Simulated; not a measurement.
# Ga2H6O2 at 3 levels of theory: results, times and hardware

Ga2H6O2 has 10 atoms, and is taken here as neutral and with spin multiplicity 3, which need not be its ground state. A run at the PBE0-D4/def2-TZVP level (194 basis functions) needed 30 s, on 2 threads of an Arm Neoverse V2.

Neighbour distances: Ga–O 1.97 Å, Ga–H 1.58 Å, O–H 0.97 Å. Single points, run with an electronic-structure code. Settings: def2-TZVP (194 functions); unrestricted; no search from other starts. Each run used 2 threads of an Arm Neoverse V2.

| Method | Energy (hartree) | Wall time | Notes |
| --- | --- | --- | --- |
| PBE-D4 | −4002.98573 | 7.5 s | started from an earlier run |
| r²SCAN-D4 | −4003.63334 | 19 s | started from an earlier run |
| PBE0-D4 | −4003.04158 | 30 s |  |

No ratio to PBE-D4 is drawn for r²SCAN-D4 or PBE0-D4, because of different settings or a start from an earlier run.

The PBE0-D4 run was launched with `dft run in.yaml --threads 2 --pin off --events-out ev --progress --plain --max-ram 4352MiB`.

Each time is the wall time of a single run on a shared host, where other jobs can slow it. The program was a development build of December 2026, and later builds may differ in speed. Results belong to these settings; their convergence is not shown here.
